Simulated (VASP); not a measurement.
# Timings for ZrH2Cl4: PBE and r²SCAN

The system is a crystal of composition ZrH2Cl4. A run at the r²SCAN level (7 atoms, 8×8×8 k mesh) needed 39 min in VASP, with 1 MPI rank on an AMD EPYC (Zen 5).

Cell: 7 atoms, space group I4/mmm, edges of 7.624 Å, angles of 139.9°, 139.9° and 58°, 26.05 Å³ per atom. Single points with forces and stress, computed with VASP 6.6.1. Settings: an 8×8×8 k mesh; no spin polarisation.

| Method | Basis | Gap (eV) | Pressure (GPa) | Largest force (eV/Å) | Wall time | Hardware |
| --- | --- | --- | --- | --- | --- | --- |
| PBE | PAW (Cl, H, Zr_sv), 500 eV | 1.94 | −0.1 | 0.010 | 7.9 min | 1 MPI rank, Intel Xeon |
| r²SCAN | PAW (Cl, H, Zr_sv), 550 eV | 2.28 | −0.7 | 0.315 | 39 min | 1 MPI rank, AMD EPYC (Zen 5) |

No cost ratio is given, since the runs differ in hardware and settings. The time of r²SCAN includes a first step with PBE, which took 9.1 min.

Each step of the r²SCAN run was launched with `mpirun -np 1 vasp_std > vasp.out`.

Times are wall-clock times, each measured once on a host shared with other jobs, which makes it rough. Gaps are read on the k mesh, which can miss the band edges. Results belong to these settings; their convergence is not shown here.
